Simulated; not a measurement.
# What BLYP and CCSD(T) cost for CdN2H4

CdN2H4 has 7 atoms, and is taken here as neutral and with spin multiplicity 1. A run at the CCSD(T)/def2-TZVPP level (174 basis functions) needed 66 s, on 4 threads of an Arm Neoverse V1, building on an earlier run.

Neighbour distances: Cd–N 2.01 Å, N–H 1.02 Å. Single points, computed with an electronic-structure code. Settings: core potential; started from an earlier run. Each run used 4 threads of an Arm Neoverse V1.

| Method | Basis | Energy (hartree) | Correlation energy (hartree) | HOMO–LUMO gap (eV) | Wall time | Notes |
| --- | --- | --- | --- | --- | --- | --- |
| BLYP-D4 | def2-TZVP (126 functions) | −279.64804 | – | 3.86 | 0.90 s | no search from other starts |
| revPBE-D4 | def2-TZVP (126 functions) | −279.74574 | – | 3.99 | 0.80 s | no search from other starts |
| B97M-V | def2-TZVP (126 functions) | −279.68622 | – | 4.28 | 3.6 s | no search from other starts |
| r²SCAN-D4 | def2-TZVP (126 functions) | −279.71094 | – | 4.53 | 1.9 s | no search from other starts |
| HF | def2-TZVP (126 functions) | −278.11330 | – | 11.68 | 0.45 s | no search from other starts |
| BHLYP-D4 | def2-TZVP (126 functions) | −279.55359 | – | 7.92 | 1.1 s | no search from other starts |
| CAM-B3LYP-D4 | def2-TZVP (126 functions) | −279.63707 | – | 8.27 | 1.1 s | no search from other starts |
| PBE0-D4 | def2-TZVP (126 functions) | −279.57989 | – | 6.07 | 1.4 s |  |
| MP2 | def2-TZVP (126 functions) | −279.06775 | −0.95445 | – | 0.70 s | 2 frozen orbitals; no search from other starts |
| RPA@PBE | def2-TZVP (126 functions) | −279.42592 | −1.35729 | – | 1.9 s | 2 frozen orbitals; no search from other starts |
| CCSD(T) | def2-TZVPP (174 functions) | −279.30645 | −1.18772 | – | 66 s | 2 frozen orbitals; no search from other starts |

No ratio to BLYP-D4/def2-TZVP is drawn for the higher levels, because of different settings or a start from an earlier run.

The CCSD(T)/def2-TZVPP run was launched with `dft run in.yaml --threads 4 --pin off --events-out ev --progress --plain --max-ram 3916MiB`.

Each time is the wall time of a single run on a host shared with other jobs, which makes it rough. The program was a development build of December 2026, and later builds may differ in speed. Unless noted, its times include a search for a lower state from other starts. The results hold for the settings shown, and need not be converged.
